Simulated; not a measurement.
# How long does r²SCAN take for C4H10AlN?

C4H10AlN (SMILES C=C[CH2][AlH][CH2]N) has 16 atoms, and is taken here as neutral and with spin multiplicity 1. A run at the r²SCAN-D4/def2-SVP level (138 basis functions) took 1.7 s, on 2 threads of an Intel Xeon 6975P-C (Granite Rapids).

Neighbour distances include: Al–C 2.02 to 2.03 Å, C–N 1.48 Å, C–C 1.33 to 1.49 Å, Al–H 1.55 Å. Single points, computed with an electronic-structure code. Hardware for each run: 2 threads of an Intel Xeon 6975P-C (Granite Rapids).
- r²SCAN-D4 (def2-SVP, 138 functions; no search from other starts): 1.7 s; energy −455.17781 hartree, HOMO–LUMO gap 2.82 eV
- HF (STO-3G, 44 functions): 0.18 s; energy −448.15084 hartree

No cost ratio is given, since the runs differ in settings.

The r²SCAN-D4/def2-SVP run was launched with `dft run input.yaml --threads 2 --pin off --max-ram 5220MiB --events-out events.jsonl --progress --plain --runs-dir runs`.

Times are wall-clock times, each measured once on a shared host, where other jobs can slow it. The times of the program are those of a development build of December 2026. Unless noted, its times include a search for a lower state from other starts. Results belong to these settings; their convergence is not shown here.
